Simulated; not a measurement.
SnH4OF at 6 levels of theory: results, times and hardware

SnH4OF has 7 atoms, and is taken here with a charge of +1 and with spin multiplicity 1. A run at the CCSD(T)/def2-TZVPP level (168 basis functions) took 64 s, on 2 threads of an Arm Neoverse V1. Every run below took under five minutes.

Neighbour distances include: Sn–F 2.30 Å, Sn–O 1.91 Å, Sn–H 1.68 Å, F–H 0.94 Å. Single points, run with an electronic-structure code. Settings: def2-TZVPP (168 functions); core potential. Each run used 2 threads of an Arm Neoverse V1.

Method     Energy (hartree)  Correlation energy (hartree)  HOMO–LUMO gap (eV)  Wall time  Notes
PBE-D4     −391.39934        –                             –                   1.8 s
r²SCAN-D4  −391.58001        –                             –                   3.5 s
B3LYP-D4   −391.65964        –                             –                   2.6 s
PBE0-D4    −391.40701        –                             7.55                2.3 s
ωB97M-V    −391.47277        –                             –                   7.5 s
CCSD(T)    −390.66220        −0.85346                      –                   64 s       6 frozen orbitals

With matching settings and hardware, r²SCAN-D4 took about 2.0 times as long as PBE-D4, ωB97M-V about 4.3 times and CCSD(T) about 37 times.

The CCSD(T) run was launched with:
    dft run in.yaml --threads 2 --pin off --events-out ev --progress --plain --max-ram 4352MiB

Each time is the wall time of a single run on a host shared with other jobs, which makes it rough. The times of the program are those of a development build of December 2026. Unless noted, its times include a search for a lower state from other starts. The results hold for the settings shown, and need not be converged.
